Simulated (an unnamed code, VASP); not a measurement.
# Ca3CO at 2 levels of theory: results, times and hardware

The system is a crystal of composition Ca3CO. A relaxation of cell and atoms at the r²SCAN level (5 atoms, 8×8×8 k mesh) finished in 58 s in the unnamed code, on 1 thread of an Arm Neoverse V1.

Starting cell: 5 atoms, space group Pm-3m, edges of 4.521 Å, angles of 90°, 18.48 Å³ per atom. Relaxation of cell and atoms, computed with the unnamed code. Further output: fields on a grid. Settings: plane waves to 500 eV with PAW; an 8×8×8 k mesh; no spin polarisation. r²SCAN took 58 s on 1 thread of an Arm Neoverse V1. Result: relaxed volume 18.20 Å³/atom, gap 0.57 eV.

Another cell: 5 atoms, space group Pm-3m, edges of 4.471 Å, angles of 90°, 17.87 Å³ per atom. Single point, computed with VASP 6.6.1. Settings: plane waves to 520 eV with PAW (C, Ca_sv, O); an 8×8×8 k mesh; no spin polarisation; PBEsol. Result: gap 0.29 eV, pressure 0.4 GPa.

The r²SCAN run was launched with `dft run input.yaml --threads 1 --pin off --max-ram 2560MiB --backend cpu --events-out ev --progress --plain --runs-dir out`.

Each time is the wall time of a single run on a host shared with other jobs, which makes it rough. The times of the unnamed code are those of a development build of December 2026. Gaps are read on the k mesh, which can miss the band edges. Results belong to these settings; their convergence is not shown here.
